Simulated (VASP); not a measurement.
# How long does PBE0 take for Cs2KCdF6?

The system is a crystal of composition Cs2KCdF6. A run at the PBE0 level (10 atoms, 2×2×2 k mesh) took 41 min in VASP, with 4 MPI ranks on an Intel Xeon Platinum 8259CL (Cascade Lake).

Cell: 10 atoms, space group Fm-3m, edges of 6.538 Å, angles of 60°, 19.76 Å³ per atom. Single points with forces and stress, computed with VASP 6.6.1. Settings: no spin polarisation.
- PBE (plane waves to 520 eV with PAW (Cd, Cs_sv, F, K_sv); 6×6×6 mesh): 2.5 min with 1 MPI rank on an AMD EPYC 9R45 (Zen 5); no gap, pressure 8.9 GPa, largest force 2.869 eV/Å
- PBE0 (plane waves to 640 eV with PAW (Cd, Cs_sv, F, K_sv); 2×2×2 mesh; PRECFOCK = Fast): 41 min with 4 MPI ranks on an Intel Xeon Platinum 8259CL (Cascade Lake); no gap, pressure 7.0 GPa, largest force 2.676 eV/Å

No ratio is drawn from the two times, since the runs differ in hardware and settings. The forces show that the atoms are well away from equilibrium. The time of PBE0 includes a first step with PBE, which took 70 s.

Each step of the PBE0 run was launched with `mpirun -np 4 vasp_std > vasp.out`.

Times are wall-clock times, each measured once on a host shared with other jobs, which makes it rough. The 2×2×2 mesh is coarse, and a denser one would cost more. Results belong to these settings; their convergence is not shown here.
